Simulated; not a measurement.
# C3H9ClSi: results and run times by method

C3H9ClSi (SMILES CCC([SiH3])Cl) has 14 atoms, and is taken here as neutral and with spin multiplicity 1. A run at the CCSD(T)/def2-TZVPP level (303 basis functions) took 14 min, on 4 threads of an Arm Neoverse V2.

Neighbour distances include: C–Cl 1.80 Å, Si–C 1.89 Å, C–C 1.52 Å, Si–H 1.48 to 1.49 Å. Single points, run with an electronic-structure code. Each one ran with 4 threads of an Arm Neoverse V2.

| Method | Basis | Energy (hartree) | Correlation energy (hartree) | HOMO–LUMO gap (eV) | Dipole (D) | Wall time | Notes |
| --- | --- | --- | --- | --- | --- | --- | --- |
| LDA | def2-TZVPP (303 functions) | −865.69302 | – | 5.80 | – | 1.7 s |  |
| revPBE-D4 | def2-TZVPP (303 functions) | −869.34369 | – | 5.94 | – | 2.7 s |  |
| B97M-V | def2-TZVPP (303 functions) | −869.30393 | – | 6.52 | – | 13 s |  |
| r²SCAN-D4 | def2-TZVPP (303 functions) | −869.36198 | – | 6.48 | 1.84 | 7.0 s | also forces |
| HSE06-D4 | def2-TZVPP (303 functions) | −869.05686 | – | 7.39 | – | 4.7 s |  |
| PBE0-D4 | def2-TZVPP (303 functions) | −869.07988 | – | 8.17 | – | 4.3 s |  |
| r²SCAN0-D4 | def2-TZVPP (303 functions) | −869.34820 | – | 8.56 | – | 7.5 s |  |
| B2PLYP | def2-TZVPP (303 functions) | −869.12346 | – | – | – | 8.0 s | 13 frozen orbitals |
| MP2 | def2-QZVPP (581 functions) | −868.27914 | −0.90995 | – | – | 38 s | 13 frozen orbitals |
| RPA@PBE | def2-TZVPP (303 functions) | −868.75006 | −1.46682 | – | – | 6.5 s | 13 frozen orbitals |
| CCSD(T) | def2-TZVPP (303 functions) | −868.29438 | −0.95256 | – | – | 14 min | 13 frozen orbitals |

On like hardware and at like settings, B2PLYP/def2-TZVPP took about 4.7 times as long as LDA/def2-TZVPP, RPA@PBE/def2-TZVPP about 3.8 times and CCSD(T)/def2-TZVPP about 480 times. No ratio to LDA/def2-TZVPP is drawn for r²SCAN-D4/def2-TZVPP or MP2/def2-QZVPP, since the runs differ in settings.

The CCSD(T)/def2-TZVPP run was launched with `dft run in.yaml --threads 4 --pin off --events-out ev --progress --plain --max-ram 10444MiB`.

Each time is the wall time of a single run on a host shared with other jobs, which makes it rough. The program was a development build of December 2026, and later builds may differ in speed. Unless noted, its times include a search for a lower state from other starts. Results belong to these settings; their convergence is not shown here.
